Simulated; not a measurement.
# How long does PBE0 take for Pb3SeBr4?

Pb3SeBr4 has 8 atoms, and is taken here with a charge of +1 and with spin multiplicity 2. A run at the PBE0-D4/def2-SVP level (238 basis functions) finished in 17 s, on 6 threads of an Intel Xeon at 2.7 GHz, building on an earlier run.

Neighbour distances: Pb–Br 2.79 to 3.12 Å, Pb–Se 2.91 to 2.92 Å, Se–Br 2.93 Å. Single points, run with an electronic-structure code. Settings: def2-SVP (238 functions); unrestricted; no search from other starts; core potential; started from an earlier run. Each one ran with 6 threads of an Intel Xeon at 2.7 GHz.

| Method | Energy (hartree) | Wall time |
| --- | --- | --- |
| PBE-D4 | −13273.60687 | 6.5 s |
| PBE0-D4 | −13273.92810 | 17 s |

No ratio is drawn from the two times, because of a start from an earlier run.

The PBE0-D4 run was launched with `dft run in.yaml --threads 6 --pin off --events-out ev --progress --plain --max-ram 7833MiB`.

Times are wall-clock times, each measured once on a shared host, where other jobs can slow it. The program was a development build of December 2026, and later builds may differ in speed. Results belong to these settings; their convergence is not shown here.
